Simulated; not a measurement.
# Timings for CH2AlInO: r²SCAN, CCSD(T) and more

CH2AlInO has 6 atoms, and is taken here with a charge of +1 and with spin multiplicity 2. A run at the CCSD(T)/def2-SVP level (82 basis functions) needed 23 s, on 1 thread of an Arm Neoverse V1. Every run below took under a minute.

Neighbour distances: Al–O 1.83 Å, C–O 1.33 Å, C–H 1.11 Å. No bond of normal length joins CH2AlO and In, which come within 2.73 Å. Single points, computed with an electronic-structure code. Settings: unrestricted; core potential. Hardware for each run: 1 thread of an Arm Neoverse V1.

| Method | Basis | Energy (hartree) | Correlation energy (hartree) | Wall time | Notes |
| --- | --- | --- | --- | --- | --- |
| PBE0 | def2-TZVPD (194 functions) | −546.68527 | – | 20 s | also forces |
| MP2 | def2-TZVPP (182 functions) | −545.58240 | −0.68831 | 26 s | 11 frozen orbitals |
| CCSD(T) | def2-SVP (82 functions) | −545.12314 | −0.45339 | 23 s | 11 frozen orbitals |

No ratio to PBE0/def2-TZVPD is drawn for MP2/def2-TZVPP or CCSD(T)/def2-SVP, since the runs differ in settings.

Another geometry was used too. Neighbour distances: Al–O 1.68 Å, C–O 1.35 Å, C–H 1.07 to 1.08 Å. No bond of normal length joins CH2AlO and In, which come within 2.73 Å. Single point, run with an electronic-structure code. Settings: def2-SVP (82 functions); unrestricted; no search from other starts; core potential. r²SCAN-D4 took 6.9 s on 1 thread of an Arm Neoverse V1. Result: energy −546.66643 hartree.

The CCSD(T)/def2-SVP run was launched with `dft run input.yaml --threads 1 --pin off --max-ram 2610MiB --events-out events.jsonl --progress --plain --runs-dir runs`.

Each time is the wall time of a single run on a shared host, where other jobs can slow it. The program was a development build of December 2026, and later builds may differ in speed. Unless noted, its times include a search for a lower state from other starts. The results hold for the settings shown, and need not be converged.
